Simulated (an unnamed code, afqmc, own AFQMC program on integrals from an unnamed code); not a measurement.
# SeS2 at 14 levels of theory: results, times and hardware

SeS2 has 3 atoms, and is taken here as neutral and with spin multiplicity 1. A run at the CCSD(T)/def2-QZVPP level (229 basis functions) needed 3.8 min in the unnamed code, on 1 thread of an Arm Neoverse V1.

Neighbour distances: Se–S 2.04 Å. Single points, run with the unnamed code.

| Method | Basis | Energy (hartree) | Correlation energy (hartree) | Wall time | Hardware | Notes |
| --- | --- | --- | --- | --- | --- | --- |
| PBE | cc-pVDZ (63 functions) | −3197.21723 | – | 7.5 s | 1 thread, Intel Xeon at 2.6 GHz | unrestricted |
| B97M-V | cc-pVDZ (63 functions) | −3197.26259 | – | 17 s | 1 thread, Intel Xeon at 2.6 GHz | unrestricted |
| r²SCAN | cc-pVDZ (63 functions) | −3197.84149 | – | 23 s | 1 thread, Arm Neoverse V1 | unrestricted |
| HF | cc-pVDZ (63 functions) | −3194.85932 | – | 7.0 s | 1 thread, Intel Xeon at 2.6 GHz | unrestricted |
| B3LYP | cc-pVDZ (63 functions) | −3197.96632 | – | 6.0 s | 1 thread, Intel Xeon at 2.6 GHz | unrestricted |
| PBE0 | cc-pVDZ (63 functions) | −3197.33912 | – | 16 s | 1 thread, Arm Neoverse V1 | unrestricted |
| ωB97X-V | cc-pVDZ (63 functions) | −3197.53756 | – | 25 s | 1 thread, Intel Xeon at 2.6 GHz | unrestricted |
| B2PLYP | cc-pVDZ (63 functions) | −3197.18997 | – | 13 s | 1 thread, Intel Xeon at 2.6 GHz | 24 frozen orbitals; unrestricted |
| MP2 | STO-3G (36 functions) | −3159.92097 | −0.03992 | 7.0 s | 1 thread, Intel Xeon at 2.6 GHz | no frozen orbitals; unrestricted |
| RPA@PBE | cc-pVDZ (63 functions) | −3195.41805 | −0.62481 | 12 s | 1 thread, Intel Xeon at 2.6 GHz | 24 frozen orbitals; unrestricted |
| CCSD(T) | cc-pVDZ (63 functions) | −3195.26668 | −0.43599 | 4.2 s | 1 thread, Intel Xeon at 2.6 GHz | 24 frozen orbitals; also forces |
| CCSD(T) | def2-QZVPP (229 functions) | −3195.57635 | −0.61565 | 3.8 min | 1 thread, Arm Neoverse V1 | 24 frozen orbitals |
| CCSDT | STO-3G (36 functions) | −3159.95014 | −0.06910 | 11 s | 1 thread, Intel Xeon at 2.6 GHz | 24 frozen orbitals; unrestricted; also forces |
| CCSDT(Q) | cc-pVDZ (63 functions) | −3195.27178 | −0.41245 | 1.7 min | 1 thread, Intel Xeon at 2.6 GHz | 24 frozen orbitals; unrestricted |

No ratio to PBE/cc-pVDZ is drawn for the higher levels, because of different hardware or settings or searches for a lower state. ⟨S²⟩ of the unrestricted determinant reaches 0.96, against 0.00 for a pure spin state. The T1 diagnostic reaches 0.098, so coupled cluster is less dependable here than usual.

The geometry is the same as above. Single point, computed with afqmc (an in-house AFQMC program). Settings: cc-pVDZ (63 functions); unrestricted; 18 correlated electrons; integrals made beforehand. AFQMC/HF (phaseless, with the HF trial state; statistical error 2.34 millihartree) result: energy −3195.27071 hartree.

The CCSD(T)/def2-QZVPP run was launched with `dft run in.yaml --threads 1 --pin off --events-out ev --progress --plain --max-ram 1843MiB`.

Times are wall-clock times, each measured once on a shared host, where other jobs can slow it. The unnamed code was a development build of December 2026, and later builds may differ in speed. Unless noted, its times include a search for a lower state from other starts. The results hold for the settings shown, and need not be converged.
